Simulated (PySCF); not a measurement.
# How long does B3LYP take for C9H9Br2N3O2?

C9H9Br2N3O2 (SMILES NC(=O)CC1CNC(=O)c2cc(Br)c(Br)n21) has 25 atoms, and is taken here as neutral and with spin multiplicity 1. An NMR calculation at the B3LYP/pcSseg-1 level (365 basis functions) took 11 min in PySCF, on 1 thread of an Intel Xeon Platinum 8259CL (Cascade Lake).

Neighbour distances include: C–Br 1.87 to 1.88 Å, C–O 1.21 Å, C–N 1.35 to 1.44 Å, C–C 1.38 to 1.53 Å. NMR calculations, run with PySCF 2.14.0 (with in-house routines). Settings: pcSseg-1 (365 functions); density fitting. Each run used 1 thread of an Intel Xeon Platinum 8259CL (Cascade Lake).

| Method | Mean C shielding (ppm) | Mean H shielding (ppm) | HOMO–LUMO gap (eV) | Wall time |
| --- | --- | --- | --- | --- |
| PBE | 77.2 | 27.26 | 3.79 | 16 min |
| B3LYP | 73.3 | 27.48 | 5.26 | 11 min |
| PBE0 | 79.7 | 27.32 | 5.66 | 5.4 min |

No ratio to PBE is drawn for B3LYP or PBE0, because of possibly different loads on the hosts. A busy host probably lengthened the runs of PBE, B3LYP and PBE0.

Times are wall-clock times, each measured once on a host shared with other jobs, which makes it rough. Results belong to these settings; their convergence is not shown here.
